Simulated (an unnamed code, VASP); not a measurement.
What PBE and G₀W₀@PBE cost for CaC2

The system is a crystal of composition CaC2. A run at the G₀W₀@PBE level (3 atoms, 6×6×6 k mesh) took 3.4 min in the unnamed code, on 2 threads of an Arm Neoverse V2.

Cell: 3 atoms, space group Immm, edges of 4.075 Å, angles of 124.7°, 106.6° and 98.3°, 16.35 Å³ per atom. Single points, run with the unnamed code. Settings: no spin polarisation.

Method       Basis                                k mesh  Gap (eV)  Pressure (GPa)  Largest force (eV/Å)  Correlation energy (eV/atom)  Wall time  Hardware                                            Notes
PBE          PAW, 420 eV                          6×6×6   2.44      1.4             0.630                 –                             1.3 s      4 threads, Arm Neoverse N1                          also forces, stress and fields on a grid
r²SCAN       PAW, 500 eV                          8×8×8   2.77      0.0             0.001                 –                             4.5 s      2 threads, Arm Neoverse V2                          also forces, stress and bands on a path
HF           PAW, 420 eV                          6×6×6   10.24     2.7             2.675                 –                             64 s       2 threads, Arm Neoverse V2                          also forces, stress and bands on a path
HSE06        PAW, 420 eV                          6×6×6   3.78      −0.2            0.306                 –                             56 s       2 threads, Arm Neoverse V2                          also forces, stress and bands on a path
PBE0         PAW, 420 eV                          6×6×6   4.52      −0.2            0.339                 –                             55 s       2 threads, Arm Neoverse V2                          also forces, stress and bands on a path
RPA@PBE      norm-conserving potentials, 1116 eV  4×4×4   –         –               –                     −10.437                       11 min     1 × NVIDIA H100 + 2 threads, AMD EPYC 7R13 (Zen 3)  response to 314 eV, extrapolated; also fields on a grid
G₀W₀@HSE06   PAW, 420 eV                          4×4×4   5.19      –               –                     –                             1.8 min    2 threads, AMD EPYC 7B13 (Zen 3)                    184 empty bands; screening to 140 eV; contour deformation
G₀W₀@PBE     PAW, 420 eV                          6×6×6   4.52      –               –                     –                             3.4 min    2 threads, Arm Neoverse V2                          146 empty bands; screening to 120 eV; contour deformation
G₀W₀@r²SCAN  PAW, 500 eV                          6×6×6   4.73      –               –                     –                             2.1 min    2 threads, AMD EPYC 7B13 (Zen 3)                    79 empty bands; screening to 80 eV; contour deformation

On like hardware and at like settings, PBE0 took about 0.86 times as long as HF. A ratio under one can come from fewer iterations or a quieter host. No ratio to HF is drawn for some of the others, since the runs differ in hardware or settings. From PBE to HSE06 the gap goes from 2.44 to 3.78 eV. The 5.19 eV of G₀W₀@HSE06 is a quasiparticle gap; its starting point has 3.78 eV.

Starting cell: 3 atoms, space group Immm, edges of 4.092 Å, angles of 124.8°, 106.7° and 98.2°, 16.54 Å³ per atom. Relaxations of cell and atoms, computed with VASP 6.6.1. Settings: plane waves to 600 eV with PAW (C, Ca_sv); no spin polarisation.

Method  k mesh  Relaxed volume (Å³/atom)  Gap (eV)
PBE     8×8×8   16.55                     2.38
r²SCAN  6×6×6   16.44                     2.83

Starting cell: 3 atoms, space group Immm, edges of 4.075 Å, angles of 124.7°, 106.6° and 98.3°, 16.35 Å³ per atom. Relaxation of cell and atoms, run with the unnamed code. Settings: plane waves to 420 eV with PAW; a 6×6×6 k mesh; no spin polarisation. HSE06 took 89 s on 2 threads of an Arm Neoverse V2. Result: relaxed volume 16.41 Å³/atom, gap 3.84 eV.

The G₀W₀@PBE run was launched with:
    dft run input.yaml --threads 2 --pin off --max-ram 2211MiB --backend cpu --events-out ev --progress --plain --runs-dir out

Each time is the wall time of a single run on a host shared with other jobs, which makes it rough. Other jobs may have used the GPU too. The times of the unnamed code are those of a development build of December 2026. Gaps are read on the k mesh, which can miss the band edges. The results hold for the settings shown, and need not be converged.
